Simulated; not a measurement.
# CH6MgS: results and run times by method

CH6MgS has 9 atoms, and is taken here as neutral and with spin multiplicity 1. A run at the CCSD(T)/def2-TZVPP level (189 basis functions) needed 21 s, on 2 threads of an Intel Xeon 6975P-C (Granite Rapids). Every run below took under a minute.

Neighbour distances include: Mg–S 2.76 Å, Mg–C 2.10 Å, S–H 1.34 Å, Mg–H 1.72 Å. Single points, run with an electronic-structure code. Each one ran with 2 threads of an Intel Xeon 6975P-C (Granite Rapids).

| Method | Basis | Energy (hartree) | Correlation energy (hartree) | HOMO–LUMO gap (eV) | Wall time | Notes |
| --- | --- | --- | --- | --- | --- | --- |
| LDA | def2-TZVPP (189 functions) | −637.24125 | – | – | 0.70 s |  |
| PBE-D4 | def2-TZVPP (189 functions) | −639.62961 | – | – | 1.1 s |  |
| B97M-V | def2-TZVPP (189 functions) | −639.85285 | – | – | 3.7 s |  |
| r²SCAN-D4 | def2-TZVPP (189 functions) | −639.90711 | – | – | 1.9 s |  |
| HF | STO-3G (29 functions) | −631.14147 | – | – | 0.10 s |  |
| B3LYP-D4 | def2-TZVPP (189 functions) | −640.04904 | – | – | 1.4 s |  |
| PBE0-D4 | def2-TZVPP (189 functions) | −639.69203 | – | 5.92 | 1.4 s |  |
| ωB97M-V | def2-TZVPP (189 functions) | −639.91546 | – | – | 3.8 s |  |
| B2PLYP | def2-TZVPP (189 functions) | −639.75167 | – | – | 2.4 s | 7 frozen orbitals |
| MP2 | def2-QZVPP (370 functions) | −639.18675 | −0.66158 | – | 8.5 s | 7 frozen orbitals |
| RPA@PBE | def2-TZVPP (189 functions) | −639.48851 | −1.01693 | – | 2.6 s | 7 frozen orbitals |
| CCSD(T) | def2-TZVPP (189 functions) | −639.16631 | −0.66343 | – | 21 s | 7 frozen orbitals |

On like hardware and at like settings, B2PLYP/def2-TZVPP took about 2.3 times as long as PBE-D4/def2-TZVPP, RPA@PBE/def2-TZVPP about 2.5 times and CCSD(T)/def2-TZVPP about 20 times. No ratio to PBE-D4/def2-TZVPP is drawn for MP2/def2-QZVPP, since the runs differ in settings.

The CCSD(T)/def2-TZVPP run was launched with `dft run in.yaml --threads 2 --pin off --events-out ev --progress --plain --max-ram 4352MiB`.

Times are wall-clock times, each measured once on a host shared with other jobs, which makes it rough. The times of the program are those of a development build of December 2026. Unless noted, its times include a search for a lower state from other starts. The results hold for the settings shown, and need not be converged.
